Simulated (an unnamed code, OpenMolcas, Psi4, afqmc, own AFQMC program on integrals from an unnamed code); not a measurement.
What PBE and CCSDT(Q) cost for AlH3

AlH3 has 4 atoms, and is taken here as neutral and with spin multiplicity 1. A run at the CCSDT(Q)/cc-pVTZ level (76 basis functions) needed 16 s in the unnamed code, on 1 thread of an Arm Neoverse V2.

Neighbour distances: Al–H 1.59 to 1.84 Å. Single points, run with the unnamed code.

Method         Basis                       Energy (hartree)  Correlation energy (hartree)  Dipole (D)  Wall time  Hardware                                            Notes
PBE            cc-pVTZ (76 functions)      −243.96761        –                             –           5.5 s      1 thread, Arm Neoverse V2                           unrestricted
r²SCAN         cc-pVTZ (76 functions)      −244.08251        –                             2.02        12 s       1 thread, Arm Neoverse V2                           unrestricted; also forces
HF             cc-pVTZ (76 functions)      −243.55314        –                             –           1.0 s      1 thread, Arm Neoverse V2                           unrestricted
B3LYP          cc-pVTZ (76 functions)      −244.14225        –                             –           2.8 s      1 thread, Arm Neoverse V2                           unrestricted
BHLYP          cc-pVTZ (76 functions)      −244.11019        –                             –           3.3 s      1 thread, Arm Neoverse V2                           unrestricted
r²SCANh        cc-pVTZ (76 functions)      −244.08061        –                             –           9.0 s      1 thread, Arm Neoverse V2                           unrestricted
B2PLYP         cc-pVTZ (76 functions)      −243.98810        –                             –           3.7 s      1 thread, Arm Neoverse V2                           5 frozen orbitals; unrestricted
RPA@PBE        cc-pVTZ (76 functions)      −243.76281        −0.22455                      –           6.0 s      1 thread, Arm Neoverse V2                           5 frozen orbitals; unrestricted
MRCISD+Q(2,6)  cc-pVDZ (33 functions)      −243.64533        –                             –           0.63 s     1 thread, Intel Xeon 6975P-C (Granite Rapids)       frozen core; no search from other starts; density fitting
CCSD(T)        cc-pVTZ (76 functions)      −243.67260        −0.13289                      –           0.30 s     1 thread, Arm Neoverse V2                           5 frozen orbitals; no search from other starts; density fitting
CCSD(T)        def2-QZVPP (160 functions)  −243.68137        −0.13745                      –           7.5 s      1 × NVIDIA H100 + 2 threads, AMD EPYC 7R13 (Zen 3)  5 frozen orbitals
CCSDT          def2-SVP (33 functions)     −243.56011        −0.11343                      –           3.9 s      1 thread, Arm Neoverse V2                           5 frozen orbitals; also forces
CCSDT(Q)       cc-pVTZ (76 functions)      −243.67338        −0.13368                      –           16 s       1 thread, Arm Neoverse V2                           5 frozen orbitals
CCSDTQ         aug-cc-pVDZ (54 functions)  −243.65134        −0.12245                      –           7.5 s      1 × NVIDIA H100 + 2 threads, AMD EPYC 7R13 (Zen 3)  5 frozen orbitals
full CI        aug-cc-pVDZ (54 functions)  −243.65134        –                             –           26 s       1 × NVIDIA H100 + 2 threads, AMD EPYC 7R13 (Zen 3)  5 frozen orbitals

No ratio to PBE/cc-pVTZ is drawn for the higher levels, because of different hardware or settings or searches for a lower state. ⟨S²⟩ of the unrestricted determinant reaches 0.71, against 0.00 for a pure spin state.

Another geometry was used too. Neighbour distances: Al–H 1.59 Å. Single points, run with Psi4 1.11. Settings: def2-TZVPPD (99 functions). Each one ran with 1 thread of an Intel Xeon Platinum 8259CL (Cascade Lake).

Method   Energy (hartree)  Correlation energy (hartree)  HOMO–LUMO gap (eV)  Notes
PBE      −244.05117        –                             4.76                also forces
r²SCAN   −244.16810        –                             5.47                also forces
HF       −243.64194        –                             12.63
PBE0     −244.07931        –                             6.82                also forces
B2PLYP   −244.08050        –                             –                   5 frozen orbitals; density fitting for correlation
MP2      −243.73642        −0.09447                      –                   5 frozen orbitals
MP3      −243.75461        −0.11266                      –                   5 frozen orbitals
CCSD(T)  −243.76158        −0.11963                      –                   5 frozen orbitals

MP2 gives 79 % of the correlation energy of CCSD(T).

Neighbour distances: Al–H 1.59 Å. The geometry need not be a minimum. Single points, run with afqmc (an in-house AFQMC program). Settings: cc-pVDZ (33 functions); 6 correlated electrons; integrals made beforehand.

Method      Energy (hartree)  Hardware                                             Notes
AFQMC/CISD  −243.73445        1 thread, Intel Xeon Platinum 8259CL (Cascade Lake)  phaseless, with the CISD trial state; statistical error 0.05 millihartree
AFQMC/CISD  −243.73436        1 × NVIDIA H100 + 2 threads, AMD EPYC 7R13 (Zen 3)   phaseless, with the CISD trial state; statistical error 0.03 millihartree

Neighbour distances: Al–H 1.59 Å. Single points, computed with OpenMolcas 26.06. Settings: pcseg-0 (19 functions). Each run used 1 thread of an Arm Neoverse V1.

Method   Energy (hartree)  Correlation energy (hartree)  HOMO–LUMO gap (eV)  Notes
PBE      −243.74823        –                             4.80
r²SCAN   −243.85568        –                             5.46
HF       −243.29812        –                             12.64
PBE0     −243.76612        –                             6.82
B2PLYP   −243.74224        –                             –                   5 frozen orbitals
MP2      −243.34149        −0.04337                      –                   5 frozen orbitals
CISD     −243.35717        −0.05905                      –                   5 frozen orbitals
CCSD(T)  −243.35931        −0.06119                      –                   5 frozen orbitals

MP2 gives 71 % of the correlation energy of CCSD(T).

The CCSDT(Q)/cc-pVTZ run was launched with:
    dft run in.yaml --threads 1 --pin off --events-out ev --progress --plain --max-ram 2393MiB

Each time is the wall time of a single run on a shared host, where other jobs can slow it. Other jobs may have used the GPU too. The times of the unnamed code are those of a development build of December 2026. Unless noted, its times include a search for a lower state from other starts. The results hold for the settings shown, and need not be converged.
